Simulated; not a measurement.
# The cost of calculations on CoGa63HO96

The system is a supercell of composition CoGa63HO96 with a charge of +1 per cell. A run at the HSE06 level (161 atoms, 1×1×1 k mesh) finished in 34 s, on one NVIDIA H100 GPU and 4 threads of an AMD EPYC 7R13 (Zen 3), building on an earlier run. Every run below took under a minute.

Cell: 161 atoms, edges of 12.456, 12.333 and 11.754 Å, angles of 90°, 103.7° and 90°, 10.90 Å³ per atom. Single points with forces, computed with an electronic-structure code. Settings: no spin polarisation. Hardware for each run: one NVIDIA H100 GPU and 4 threads of an AMD EPYC 7R13 (Zen 3).
- PBE (plane waves to 420 eV with PAW (an earlier set); 2×2×2 shifted mesh; started from an earlier run; also populations and analysis of states): 17 s; gap 1.58 eV, largest force 0.037 eV/Å
- r²SCAN (plane waves to 500 eV with PAW (an earlier set); 1×1×1 mesh): 4.0 s; gap 2.23 eV, largest force 0.247 eV/Å
- HSE06 (plane waves to 420 eV with PAW (an earlier set); 1×1×1 mesh; started from an earlier run; also populations and analysis of states): 34 s; gap 3.81 eV, largest force 0.430 eV/Å

No ratio to PBE is drawn for r²SCAN or HSE06, since the runs differ in settings.

Each time is the wall time of a single run on a host shared with other jobs, which makes it rough. Other jobs may have used the GPU too. The times of the program are those of a development build of December 2026. Gaps lie between the cell's highest filled and lowest empty level on the k mesh. Results belong to these settings; their convergence is not shown here.
